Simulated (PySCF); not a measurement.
# The cost of calculations on C6H7FO2

C6H7FO2 (SMILES CCC1=COC(F)=CO1) has 16 atoms, and is taken here as neutral and with spin multiplicity 1. A TDDFT calculation at the B3LYP/def2-SVPD level (245 basis functions) finished in 31 s in PySCF, on 1 thread of an Intel Xeon 6975P-C (Granite Rapids).

Neighbour distances: C–F 1.31 Å, C–O 1.35 to 1.39 Å, C–C 1.33 to 1.52 Å, C–H 1.09 to 1.10 Å. TDDFT calculation with polarisability, computed with PySCF 2.14.0 (with in-house routines). Settings: def2-SVPD (245 functions); density fitting; continuum solvent, chloroform. B3LYP (6 singlets) took 31 s on 1 thread of an Intel Xeon 6975P-C (Granite Rapids). Result: lowest singlet excitation 4.04 eV, HOMO–LUMO gap 5.06 eV.

The geometry is the same as above. NMR calculation with field gradients, run with PySCF 2.14.0 (with in-house routines). Settings: pcSseg-1 (188 functions); density fitting; continuum solvent, chloroform. PBE0 took 20 s on 1 thread of an Intel Xeon 6975P-C (Granite Rapids). Result: mean C shielding 87.7 ppm, mean H shielding 28.70 ppm, HOMO–LUMO gap 5.52 eV.

Each time is the wall time of a single run on a shared host, where other jobs can slow it. The results hold for the settings shown, and need not be converged.
